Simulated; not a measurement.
# CH10MnNO5 at 7 levels of theory: results, times and hardware

CH10MnNO5 has 18 atoms, and is taken here with a charge of +3 and with spin multiplicity 2. A run at the MP2/def2-TZVP level (322 basis functions) took 2.7 min, on 6 threads of an Intel Xeon at 2.5 GHz, building on an earlier run.

Neighbour distances: Mn–O 1.94 to 2.06 Å, Mn–C 1.85 Å, C–N 1.20 Å, O–H 0.99 Å. Single points, run with an electronic-structure code. Settings: unrestricted; no search from other starts. Each one ran with 6 threads of an Intel Xeon at 2.5 GHz.

| Method | Basis | Energy (hartree) | Correlation energy (hartree) | Wall time | Notes |
| --- | --- | --- | --- | --- | --- |
| PBE-D4 | def2-TZVP (322 functions) | −1624.26546 | – | 31 s | started from an earlier run |
| r²SCAN-D4 | def2-TZVP (322 functions) | −1624.73531 | – | 62 s | started from an earlier run |
| HF | STO-3G (63 functions) | −1602.95033 | – | 5.5 s |  |
| HSE06-D4 | def2-TZVP (322 functions) | −1624.19358 | – | 82 s | started from an earlier run |
| PBE0-D4 | def2-TZVP (322 functions) | −1624.22274 | – | 2.1 min | started from an earlier run |
| B2PLYP | def2-TZVP (322 functions) | −1624.40719 | – | 4.9 min | 12 frozen orbitals; started from an earlier run |
| MP2 | def2-TZVP (322 functions) | −1623.16256 | −1.93047 | 2.7 min | 12 frozen orbitals; started from an earlier run |

No ratio to PBE-D4/def2-TZVP is drawn for the higher levels, because of a start from an earlier run. ⟨S²⟩ of the unrestricted determinant reaches 2.74, against 0.75 for a pure spin state.

The MP2/def2-TZVP run was launched with `dft run in.yaml --threads 6 --pin off --events-out ev --progress --plain --max-ram 7833MiB`.

Times are wall-clock times, each measured once on a host shared with other jobs, which makes it rough. The times of the program are those of a development build of December 2026. Results belong to these settings; their convergence is not shown here.
